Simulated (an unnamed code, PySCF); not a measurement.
How long does PBE0 take for C5H6FNSi?

C5H6FNSi (SMILES N#CC1=CC[SiH2]C1F) has 14 atoms, and is taken here as neutral and with spin multiplicity 1. An NMR calculation at the PBE0/pcSseg-1 level (173 basis functions) took 45 s in PySCF, on 1 thread of an Arm Neoverse N1.

Neighbour distances include: Si–C 1.91 to 1.93 Å, C–F 1.39 Å, C–N 1.15 Å, C–C 1.34 to 1.51 Å. Single points, run with the unnamed code. Each run used 4 threads of an Arm Neoverse V1.

Method     Basis                     Energy (hartree)  Notes
r²SCAN-D4  def2-SVP (146 functions)  −637.61518        no search from other starts
HF         STO-3G (50 functions)     −627.88024

Neighbour distances include: Si–C 1.91 to 1.93 Å, C–F 1.39 Å, C–N 1.15 Å, C–C 1.34 to 1.51 Å. NMR calculation with field gradients, run with PySCF 2.14.0 (with in-house routines). Settings: pcSseg-1 (173 functions); density fitting. PBE0 took 45 s on 1 thread of an Arm Neoverse N1. Result: mean C shielding 82.5 ppm, mean H shielding 27.41 ppm, HOMO–LUMO gap 6.58 eV.

The r²SCAN-D4/def2-SVP run was launched with:
    dft run input.yaml --threads 4 --pin off --max-ram 7830MiB --events-out events.jsonl --progress --plain --runs-dir runs

Times are wall-clock times, each measured once on a host shared with other jobs, which makes it rough. The unnamed code was a development build of December 2026. Results belong to these settings; their convergence is not shown here.
